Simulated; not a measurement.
# BSiH4SF: results and run times by method

BSiH4SF has 8 atoms, and is taken here as neutral and with spin multiplicity 1. A run at the CCSD(T)/def2-TZVPP level (202 basis functions) took 38 s, on 4 threads of an Arm Neoverse V1. Every run below took under a minute.

Neighbour distances: B–S 1.61 Å, B–F 1.28 Å, Si–H 1.48 to 1.49 Å. No bond of normal length joins BSF and SiH4, which come within 3.13 Å. The geometry need not be a minimum. Single points, run with an electronic-structure code. Each run used 4 threads of an Arm Neoverse V1.

| Method | Basis | Energy (hartree) | Correlation energy (hartree) | HOMO–LUMO gap (eV) | Wall time | Notes |
| --- | --- | --- | --- | --- | --- | --- |
| LDA | def2-TZVPP (202 functions) | −811.41941 | – | – | 0.80 s |  |
| PBE-D4 | def2-TZVPP (202 functions) | −814.44670 | – | – | 1.3 s |  |
| B97M-V | def2-TZVPP (202 functions) | −814.71261 | – | – | 5.5 s |  |
| r²SCAN-D4 | def2-TZVPP (202 functions) | −814.79556 | – | – | 3.0 s |  |
| HF | STO-3G (32 functions) | −803.55068 | – | – | 0.10 s |  |
| B3LYP-D4 | def2-TZVPP (202 functions) | −814.96777 | – | – | 1.6 s |  |
| PBE0-D4 | def2-TZVPP (202 functions) | −814.51313 | – | 8.02 | 1.8 s |  |
| ωB97M-V | def2-TZVPP (202 functions) | −814.82011 | – | – | 5.5 s |  |
| PBE-QIDH | def2-TZVPP (202 functions) | −814.32311 | – | – | 3.2 s | 12 frozen orbitals |
| MP2 | def2-QZVPP (374 functions) | −813.78118 | −0.70264 | – | 10 s | 12 frozen orbitals |
| RPA@PBE | def2-TZVPP (202 functions) | −814.10133 | −1.10216 | – | 2.9 s | 12 frozen orbitals |
| CCSD(T) | def2-TZVPP (202 functions) | −813.77054 | −0.71783 | – | 38 s | 12 frozen orbitals |

On like hardware and at like settings, PBE-QIDH/def2-TZVPP took about 2.5 times as long as PBE-D4/def2-TZVPP, RPA@PBE/def2-TZVPP about 2.2 times and CCSD(T)/def2-TZVPP about 29 times. No ratio to PBE-D4/def2-TZVPP is drawn for MP2/def2-QZVPP, since the runs differ in settings.

Neighbour distances at the start include: B–S 1.87 Å, B–Si 1.93 Å, B–F 1.42 Å, S–H 1.38 Å. Geometry optimisations, run with an electronic-structure code.

| Method | Basis | Energy (hartree) | Dipole (D) | Wall time | Hardware |
| --- | --- | --- | --- | --- | --- |
| r²SCAN-D4 | 6-31G* (76 functions) | −814.69491 | 0.83 | 50 s | 1 thread, Intel Xeon 6975P-C (Granite Rapids) |
| PBE0 | def2-SVP (84 functions) | −814.14508 | 0.93 | 34 s | 1 thread, AMD EPYC 9R45 (Zen 5) |

No cost ratio is given, since the runs differ in hardware and settings.

The CCSD(T)/def2-TZVPP run was launched with `dft run in.yaml --threads 4 --pin off --events-out ev --progress --plain --max-ram 9574MiB`.

Each time is the wall time of a single run on a host shared with other jobs, which makes it rough. The program was a development build of December 2026, and later builds may differ in speed. Unless noted, its times include a search for a lower state from other starts. Results belong to these settings; their convergence is not shown here.
